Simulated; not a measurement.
Timings for NaAsH: PBE, CCSD(T) and more

NaAsH has 3 atoms, and is taken here as neutral and with spin multiplicity 2. A run at the CCSD(T)/def2-QZVPP level (177 basis functions) took 97 s, on 1 thread of an Arm Neoverse V1. Every run below took under five minutes.

Neighbour distances: Na–As 2.72 Å, As–H 1.54 Å. Single points, run with an electronic-structure code. Settings: def2-QZVPP (177 functions). Hardware for each run: 1 thread of an Arm Neoverse V1.

Method   Energy (hartree)  Correlation energy (hartree)  Wall time  Notes
BLYP     −2398.86246       –                             29 s       unrestricted
PBE      −2398.35617       –                             16 s       unrestricted
B97M-V   −2398.34905       –                             65 s       unrestricted
r²SCAN   −2398.76612       –                             34 s       unrestricted
HF       −2396.68544       –                             28 s       unrestricted
B3LYP    −2398.86808       –                             15 s       unrestricted
PBE0     −2398.43226       –                             15 s       unrestricted
ωB97M-V  −2398.66012       –                             68 s       unrestricted
B2PLYP   −2398.27473       –                             22 s       19 frozen orbitals; unrestricted
CCSD(T)  −2396.85006       −0.16899                      97 s       19 frozen orbitals; restricted open-shell

No ratio to PBE is drawn for the higher levels, because of different settings or searches for a lower state.

The CCSD(T) run was launched with:
    dft run in.yaml --threads 1 --pin off --events-out ev --progress --plain --max-ram 2393MiB

Times are wall-clock times, each measured once on a host shared with other jobs, which makes it rough. The program was a development build of December 2026, and later builds may differ in speed. Unless noted, its times include a search for a lower state from other starts. Results belong to these settings; their convergence is not shown here.
